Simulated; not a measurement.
# The cost of calculations on NaSe

NaSe has 2 atoms, and is taken here with a charge of +1 and with spin multiplicity 5, which need not be its ground state. A run at the full CI/cc-pVDZ level (45 basis functions) finished in 22 s, on 1 thread of an Arm Neoverse V1. Every run below took under a minute.

No bond of normal length joins Se and Na, which come within 3.66 Å. Single points, computed with an electronic-structure code. Each run used 1 thread of an Arm Neoverse V1.

| Method | Basis | Energy (hartree) | Correlation energy (hartree) | Wall time | Notes |
| --- | --- | --- | --- | --- | --- |
| PBE | cc-pVDZ (45 functions) | −2562.90747 | – | 1.7 s | unrestricted |
| r²SCAN | cc-pVDZ (45 functions) | −2563.33856 | – | 4.3 s | unrestricted |
| HF | cc-pVDZ (45 functions) | −2561.33473 | – | 0.60 s | unrestricted |
| B3LYP | cc-pVDZ (45 functions) | −2563.43000 | – | 2.4 s | unrestricted |
| PBE0 | cc-pVDZ (45 functions) | −2563.00297 | – | 2.5 s | unrestricted |
| ωB97M-V | cc-pVDZ (45 functions) | −2563.23770 | – | 13 s | unrestricted |
| B2PLYP | cc-pVDZ (45 functions) | −2562.85159 | – | 3.2 s | 19 frozen orbitals; unrestricted |
| MP2 | def2-SVP (47 functions) | −2561.06735 | −0.06225 | 0.42 s | 19 frozen orbitals; unrestricted |
| RPA@PBE | cc-pVDZ (45 functions) | −2561.45190 | −0.12701 | 1.9 s | 19 frozen orbitals; unrestricted |
| FIC-NEVPT4(SD)(6,7) | cc-pVDZ (45 functions) | −2561.40956 | – | 3.4 s | frozen core; restricted open-shell |
| CCSD(T) | cc-pVDZ (45 functions) | −2561.41049 | −0.07577 | 1.5 s | 19 frozen orbitals; unrestricted |
| CCSDT(Q) | cc-pVDZ (45 functions) | −2561.41074 | −0.07601 | 4.1 s | 19 frozen orbitals; unrestricted |
| full CI | cc-pVDZ (45 functions) | −2561.41009 | – | 22 s | 19 frozen orbitals; restricted open-shell |

No ratio to PBE/cc-pVDZ is drawn for the higher levels, because of different settings or searches for a lower state. CCSDT(Q)/cc-pVDZ lies 0.25 millihartree below CCSD(T)/cc-pVDZ.

The full CI/cc-pVDZ run was launched with `dft run in.yaml --threads 1 --pin off --events-out ev --progress --plain --max-ram 2393MiB`.

Times are wall-clock times, each measured once on a shared host, where other jobs can slow it. The program was a development build of December 2026, and later builds may differ in speed. Unless noted, its times include a search for a lower state from other starts. The results hold for the settings shown, and need not be converged.
